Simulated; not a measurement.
# What r²SCAN and CCSD(T) cost for C3H3BF2O

C3H3BF2O (SMILES CC(=C=O)B(F)F) has 10 atoms, and is taken here as neutral and with spin multiplicity 1. A run at the CCSD(T)/def2-SVP level (113 basis functions) finished in 23 s, on 2 threads of an Intel Xeon at 2.7 GHz. Every run below took under a minute.

Neighbour distances include: C–O 1.16 Å, B–F 1.33 Å, C–C 1.33 to 1.52 Å, B–C 1.53 Å. Single points, run with an electronic-structure code. Hardware for each run: 2 threads of an Intel Xeon at 2.7 GHz.

| Method | Basis | Energy (hartree) | Correlation energy (hartree) | Wall time | Notes |
| --- | --- | --- | --- | --- | --- |
| MP2 | def2-TZVPP (259 functions) | −415.36183 | −1.28590 | 11 s | 7 frozen orbitals |
| CCSD(T) | def2-SVP (113 functions) | −414.65084 | −1.07461 | 23 s | 7 frozen orbitals |

No cost ratio is given, since the runs differ in settings.

Another geometry was used too. Neighbour distances include: C–O 1.16 Å, B–F 1.32 Å, C–C 1.31 to 1.52 Å, B–C 1.53 Å. Single point, computed with an electronic-structure code. Settings: def2-SVP (113 functions); no search from other starts. r²SCAN-D4 took 2.5 s on 2 threads of an Intel Xeon at 2.7 GHz. Result: energy −415.48221 hartree.

The CCSD(T)/def2-SVP run was launched with `dft run input.yaml --threads 2 --pin off --max-ram 4350MiB --events-out events.jsonl --progress --plain --runs-dir runs`.

Times are wall-clock times, each measured once on a host shared with other jobs, which makes it rough. The program was a development build of December 2026, and later builds may differ in speed. Unless noted, its times include a search for a lower state from other starts. The results hold for the settings shown, and need not be converged.
